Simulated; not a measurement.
# What LDA and CCSD(T) cost for GeSiH4OClF

GeSiH4OClF (SMILES F[SiH](Cl)[O][GeH3]) has 9 atoms, and is taken here as neutral and with spin multiplicity 1. A run at the CCSD(T)/def2-TZVPP level (250 basis functions) needed 3.6 min, on 4 threads of an Arm Neoverse V2. Every run below took under five minutes.

Neighbour distances include: Ge–O 1.79 Å, Si–Cl 2.05 Å, Si–F 1.59 Å, Si–O 1.60 Å. Single points, computed with an electronic-structure code. Each one ran with 4 threads of an Arm Neoverse V2.

| Method | Basis | Energy (hartree) | Correlation energy (hartree) | HOMO–LUMO gap (eV) | Dipole (D) | Wall time | Notes |
| --- | --- | --- | --- | --- | --- | --- | --- |
| LDA | def2-TZVPP (250 functions) | −2997.46217 | – | 6.48 | – | 1.3 s |  |
| revPBE-D4 | def2-TZVPP (250 functions) | −3004.10608 | – | 6.72 | – | 1.9 s |  |
| B97M-V | def2-TZVPP (250 functions) | −3003.82853 | – | 7.34 | – | 9.0 s |  |
| r²SCAN-D4 | def2-TZVPP (250 functions) | −3004.32504 | – | 7.37 | 2.12 | 5.5 s | also forces |
| BHLYP-D4 | def2-TZVPP (250 functions) | −3004.38885 | – | 11.32 | – | 3.6 s |  |
| HSE06-D4 | def2-TZVPP (250 functions) | −3003.73349 | – | 8.26 | – | 3.8 s |  |
| PBE0-D4 | def2-TZVPP (250 functions) | −3003.75519 | – | 9.04 | – | 3.5 s |  |
| B2PLYP | def2-TZVPP (250 functions) | −3003.74816 | – | – | – | 5.5 s | 21 frozen orbitals |
| MP2 | def2-QZVPP (463 functions) | −3002.19954 | −1.38311 | – | – | 22 s | 21 frozen orbitals |
| RPA@PBE | def2-TZVPP (250 functions) | −3002.31667 | −1.65922 | – | – | 5.5 s | 21 frozen orbitals |
| CCSD(T) | def2-TZVPP (250 functions) | −3001.86101 | −1.11839 | – | – | 3.6 min | 21 frozen orbitals |

On like hardware and at like settings, B2PLYP/def2-TZVPP took about 4.2 times as long as LDA/def2-TZVPP, RPA@PBE/def2-TZVPP about 4.2 times and CCSD(T)/def2-TZVPP about 170 times. No ratio to LDA/def2-TZVPP is drawn for r²SCAN-D4/def2-TZVPP or MP2/def2-QZVPP, since the runs differ in settings.

The CCSD(T)/def2-TZVPP run was launched with `dft run in.yaml --threads 4 --pin off --events-out ev --progress --plain --max-ram 10444MiB`.

Times are wall-clock times, each measured once on a host shared with other jobs, which makes it rough. The times of the program are those of a development build of December 2026. Unless noted, its times include a search for a lower state from other starts. The results hold for the settings shown, and need not be converged.
